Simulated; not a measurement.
# How long does CCSD(T) take for C3H6SSi?

C3H6SSi (SMILES CC#CS[SiH3]) has 11 atoms, and is taken here as neutral and with spin multiplicity 1. A run at the CCSD(T)/def2-TZVPP level (261 basis functions) finished in 2.3 min, on 4 threads of an Arm Neoverse V1. Every run below took under five minutes.

Neighbour distances include: Si–S 2.15 Å, C–S 1.68 Å, C–C 1.21 to 1.45 Å, Si–H 1.48 Å. Single points, computed with an electronic-structure code. Hardware for each run: 4 threads of an Arm Neoverse V1.

| Method | Basis | Energy (hartree) | Correlation energy (hartree) | HOMO–LUMO gap (eV) | Dipole (D) | Wall time | Notes |
| --- | --- | --- | --- | --- | --- | --- | --- |
| PBE-D4 | def2-TZVPP (261 functions) | −805.15629 | – | 4.48 | 1.45 | 2.7 s | also forces |
| r²SCAN-D4 | def2-TZVPP (261 functions) | −805.50465 | – | 5.03 | 1.53 | 5.5 s | also forces |
| B3LYP-D4 | def2-TZVPP (261 functions) | −805.69087 | – | 6.04 | 1.46 | 5.5 s | also forces |
| PBE0-D4 | def2-TZVPP (261 functions) | −805.22899 | – | 6.47 | – | 3.2 s |  |
| ωB97X-V | def2-TZVPP (261 functions) | −805.48700 | – | 10.75 | – | 8.0 s |  |
| B2PLYP | def2-TZVPP (261 functions) | −805.27582 | – | – | – | 6.0 s | 13 frozen orbitals |
| MP2 | def2-QZVPP (491 functions) | −804.43954 | −0.82956 | – | – | 23 s | 13 frozen orbitals |
| CCSD(T) | def2-TZVPP (261 functions) | −804.44745 | −0.86252 | – | – | 2.3 min | 13 frozen orbitals |

On like hardware and at like settings, r²SCAN-D4/def2-TZVPP took about 2.1 times as long as PBE-D4/def2-TZVPP, and B3LYP-D4/def2-TZVPP about 2.1 times. No ratio to PBE-D4/def2-TZVPP is drawn for the other higher levels, since the runs differ in settings.

The CCSD(T)/def2-TZVPP run was launched with `dft run in.yaml --threads 4 --pin off --events-out ev --progress --plain --max-ram 10444MiB`.

Times are wall-clock times, each measured once on a shared host, where other jobs can slow it. The times of the program are those of a development build of December 2026. Unless noted, its times include a search for a lower state from other starts. The results hold for the settings shown, and need not be converged.
